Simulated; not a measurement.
# The cost of calculations on Al15CN16

The system is a supercell of composition Al15CN16 with a charge of +1 per cell. A run at the HSE06 level (32 atoms, 1×1×1 shifted k mesh) finished in 26 s, on one NVIDIA H100 GPU and 2 threads of an AMD EPYC 7R13 (Zen 3), building on an earlier run. Every run below took under a minute.

Cell: 32 atoms, edges of 6.260, 6.260 and 10.036 Å, angles of 90°, 90° and 120°, 10.65 Å³ per atom. Single points with forces, run with an electronic-structure code. Settings: a 1×1×1 shifted k mesh; no spin polarisation. Hardware for each run: one NVIDIA H100 GPU and 2 threads of an AMD EPYC 7R13 (Zen 3).
- PBE (plane waves to 550 eV with PAW): 27 s; gap 3.96 eV, largest force 0.017 eV/Å
- r²SCAN (plane waves to 500 eV with PAW): 15 s; gap 4.49 eV, largest force 0.237 eV/Å
- HSE06 (plane waves to 420 eV with PAW; started from an earlier run; also populations and analysis of states): 26 s; gap 5.36 eV, largest force 0.163 eV/Å

No ratio to PBE is drawn for r²SCAN or HSE06, since the runs differ in settings.

Times are wall-clock times, each measured once on a shared host, where other jobs can slow it. Other jobs may have used the GPU too. The times of the program are those of a development build of December 2026. Gaps lie between the cell's highest filled and lowest empty level on the k mesh. The 1×1×1 mesh is coarse, and a denser one would cost more. The results hold for the settings shown, and need not be converged.
